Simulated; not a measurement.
# The cost of calculations on CH3ClFSTa

CH3ClFSTa has 8 atoms, and is taken here with a charge of −1 and with spin multiplicity 2. A run at the r²SCAN50/def2-mTZVP level (127 basis functions) needed 24 s, on 4 threads of an AMD EPYC 9R45 (Zen 5).

Neighbour distances include: Ta–Cl 2.32 Å, Ta–S 2.18 Å, Ta–F 1.81 Å, Ta–C 2.07 Å. The geometry need not be a minimum. Single point, run with an electronic-structure code. Settings: def2-mTZVP (127 functions); unrestricted; core potential. r²SCAN50 took 24 s on 4 threads of an AMD EPYC 9R45 (Zen 5). Result: energy −1055.20194 hartree.

Another geometry was used too. Neighbour distances include: Ta–Cl 2.28 Å, Ta–S 2.16 Å, Ta–F 1.83 Å, Ta–C 2.14 Å. The geometry need not be a minimum. Single point with forces, run with an electronic-structure code. Settings: def2-SVP (111 functions); restricted open-shell; core potential. wPBEh took 5.5 s on 4 threads of an AMD EPYC 9R45 (Zen 5). Result: energy −1054.60787 hartree.

The r²SCAN50/def2-mTZVP run was launched with `dft run in.yaml --threads 4 --pin off --events-out ev --progress --plain --max-ram 10444MiB`.

Times are wall-clock times, each measured once on a shared host, where other jobs can slow it. The program was a development build of December 2026, and later builds may differ in speed. Unless noted, its times include a search for a lower state from other starts. Results belong to these settings; their convergence is not shown here.
